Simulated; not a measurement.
# The cost of calculations on C4H7N3

C4H7N3 (SMILES CNc1cn[nH]c1) has 14 atoms, and is taken here as neutral and with spin multiplicity 1. A run at the r²SCAN-D4/def2-SVP level (133 basis functions) took 2.0 s, on 4 threads of an Arm Neoverse V1. Every run below took under ten seconds.

Neighbour distances include: N–N 1.32 Å, C–N 1.32 to 1.45 Å, C–C 1.38 to 1.41 Å, N–H 1.01 Å. Single points, computed with an electronic-structure code. Hardware for each run: 4 threads of an Arm Neoverse V1.

| Method | Basis | Energy (hartree) | Wall time | Notes |
| --- | --- | --- | --- | --- |
| r²SCAN-D4 | def2-SVP (133 functions) | −320.44205 | 2.0 s | no search from other starts |
| HF | STO-3G (42 functions) | −314.86012 | 0.16 s |  |

No cost ratio is given, since the runs differ in settings.

The r²SCAN-D4/def2-SVP run was launched with `dft run input.yaml --threads 4 --pin off --max-ram 7830MiB --events-out events.jsonl --progress --plain --runs-dir runs`.

Times are wall-clock times, each measured once on a shared host, where other jobs can slow it. The program was a development build of December 2026, and later builds may differ in speed. Unless noted, its times include a search for a lower state from other starts. The results hold for the settings shown, and need not be converged.
